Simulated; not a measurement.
# The cost of calculations on C2H5AlFGa

C2H5AlFGa has 10 atoms, and is taken here as neutral and with spin multiplicity 1. A run at the CCSD(T)/def2-TZVPP level (253 basis functions) took 49 s, on 4 threads of an Intel Xeon 6975P-C (Granite Rapids). Every run below took under a minute.

Neighbour distances include: Ga–Al 2.99 Å, Ga–C 1.93 Å, Al–C 1.99 Å, C–F 1.35 Å. Single points, run with an electronic-structure code. Hardware for each run: 4 threads of an Intel Xeon 6975P-C (Granite Rapids).

| Method | Basis | Energy (hartree) | Correlation energy (hartree) | HOMO–LUMO gap (eV) | Dipole (D) | Wall time | Notes |
| --- | --- | --- | --- | --- | --- | --- | --- |
| LDA | def2-TZVPP (253 functions) | −2340.91301 | – | 3.01 | – | 0.80 s |  |
| BLYP-D4 | def2-TZVPP (253 functions) | −2346.41752 | – | 3.13 | – | 1.2 s |  |
| B97M-V | def2-TZVPP (253 functions) | −2345.92239 | – | 3.52 | – | 4.1 s |  |
| r²SCAN-D4 | def2-TZVPP (253 functions) | −2346.24684 | – | 3.61 | 2.11 | 2.4 s | also forces |
| HSE06-D4 | def2-TZVPP (253 functions) | −2345.79997 | – | 4.36 | – | 2.2 s |  |
| LC-ωPBE | def2-TZVPP (253 functions) | −2345.92547 | – | 9.83 | – | 1.9 s |  |
| PBE0-D4 | def2-TZVPP (253 functions) | −2345.81574 | – | 5.12 | – | 2.0 s |  |
| B2PLYP | def2-TZVPP (253 functions) | −2345.76173 | – | – | – | 3.5 s | 17 frozen orbitals |
| MP2 | def2-QZVPP (480 functions) | −2344.50706 | −1.17593 | – | – | 15 s | 17 frozen orbitals |
| RPA@PBE | def2-TZVPP (253 functions) | −2344.62434 | −1.43310 | – | – | 3.2 s | 17 frozen orbitals |
| CCSD(T) | def2-TZVPP (253 functions) | −2344.22176 | −0.94606 | – | – | 49 s | 17 frozen orbitals |

With matching settings and hardware, B2PLYP/def2-TZVPP took about 2.9 times as long as BLYP-D4/def2-TZVPP, RPA@PBE/def2-TZVPP about 2.7 times and CCSD(T)/def2-TZVPP about 40 times. No ratio to BLYP-D4/def2-TZVPP is drawn for r²SCAN-D4/def2-TZVPP or MP2/def2-QZVPP, since the runs differ in settings.

The CCSD(T)/def2-TZVPP run was launched with `dft run in.yaml --threads 4 --pin off --events-out ev --progress --plain --max-ram 10444MiB`.

Each time is the wall time of a single run on a host shared with other jobs, which makes it rough. The program was a development build of December 2026, and later builds may differ in speed. Unless noted, its times include a search for a lower state from other starts. The results hold for the settings shown, and need not be converged.
